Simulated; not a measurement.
# What PBE0 and B3LYP cost for C2CrO2

C2CrO2 has 5 atoms, and is taken here with a charge of −1 and with spin multiplicity 6, which need not be its ground state. A geometry optimisation at the B3LYP/def2-TZVPD level (202 basis functions) took 76 s, on 4 threads of an Intel Xeon 6975P-C (Granite Rapids).

Neighbour distances at the start: Cr–C 1.91 to 1.94 Å, C–O 1.14 to 1.15 Å. Geometry optimisations, run with an electronic-structure code. Settings: def2-TZVPD (202 functions); unrestricted.

| Method | Energy (hartree) | Wall time | Hardware |
| --- | --- | --- | --- |
| B3LYP | −1271.23990 | 76 s | 4 threads, Intel Xeon 6975P-C (Granite Rapids) |
| PBE0 | −1270.75053 | 63 s | 4 threads, Intel Xeon 6975P-C (Granite Rapids) |
| ωB97X-V | −1270.97778 | 11 min | 4 threads, Arm Neoverse N1 |

No ratio to B3LYP is drawn for PBE0 or ωB97X-V, because of different hardware or possibly different numbers of steps. ⟨S²⟩ of the unrestricted determinant reaches 8.96, against 8.75 for a pure spin state.

The B3LYP run was launched with `dft run input.yaml --threads 4 --pin off --max-ram 10240MiB --backend cpu --events-out ev --progress --plain --runs-dir out`.

Times are wall-clock times, each measured once on a shared host, where other jobs can slow it. The program was a development build of December 2026, and later builds may differ in speed. Unless noted, its times include a search for a lower state from other starts. Results belong to these settings; their convergence is not shown here.
